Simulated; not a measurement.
# How long does r²SCAN take for C3N4?

The system is a crystal of composition C3N4. A relaxation of cell and atoms at the r²SCAN level (7 atoms, 6×6×6 k mesh) took 66 s, on 1 thread of a virtual AMD Turin (Zen 5). Every run below took under five minutes.

Starting cell: 7 atoms, space group R3m, edges of 4.513 Å, angles of 64°, 10.11 Å³ per atom. Relaxations of cell and atoms, run with an electronic-structure code. Settings: a 6×6×6 k mesh; no spin polarisation.
- PBE (plane waves to 420 eV with PAW): 4.2 min on 1 thread of an Intel Xeon at 2.5 GHz (Skylake/Cascade Lake); relaxed volume 10.98 Å³/atom, gap 1.52 eV
- r²SCAN (plane waves to 500 eV with PAW): 66 s on 1 thread of a virtual AMD Turin (Zen 5); relaxed volume 9.13 Å³/atom, gap 1.72 eV

No cost ratio is given, since the runs differ in hardware and settings.

The r²SCAN run was launched with `dft run input.yaml --threads 1 --pin off --max-ram 3072MiB --backend cpu --events-out ev --progress --plain --runs-dir out`.

Times are wall-clock times, each measured once on a shared host, where other jobs can slow it. The times of the program are those of a development build of December 2026. Gaps are read on the k mesh, which can miss the band edges. Results belong to these settings; their convergence is not shown here.
